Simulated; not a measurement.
# How long does r²SCAN take for IrRhO3?

The system is a crystal of composition IrRhO3. A run at the r²SCAN level (5 atoms, 10×8×6 k mesh) finished in 38 s, on 1 thread of an Intel Xeon Platinum 8259CL (Cascade Lake). Every run below took under five minutes.

Cell: 5 atoms, space group Pmmm, edges of 3.072, 3.650 and 6.440 Å, angles of 90°, 14.44 Å³ per atom. Single points with forces and stress, computed with an electronic-structure code. Settings: a 10×8×6 k mesh; no spin polarisation. Each run used 1 thread of an Intel Xeon Platinum 8259CL (Cascade Lake).
- PBE (plane waves to 420 eV with PAW; also bands on a path, DOS, Bader charges and populations): 2.0 min; no gap, pressure 0.0 GPa, largest force 0.000 eV/Å
- r²SCAN (plane waves to 500 eV with PAW): 38 s; no gap, pressure −4.4 GPa, largest force 0.119 eV/Å

No cost ratio is given, since the runs differ in settings.

The r²SCAN run was launched with `dft run input.yaml --threads 1 --pin off --max-ram 2560MiB --backend cpu --events-out ev --progress --plain --runs-dir out`.

Each time is the wall time of a single run on a host shared with other jobs, which makes it rough. The program was a development build of December 2026, and later builds may differ in speed. Results belong to these settings; their convergence is not shown here.
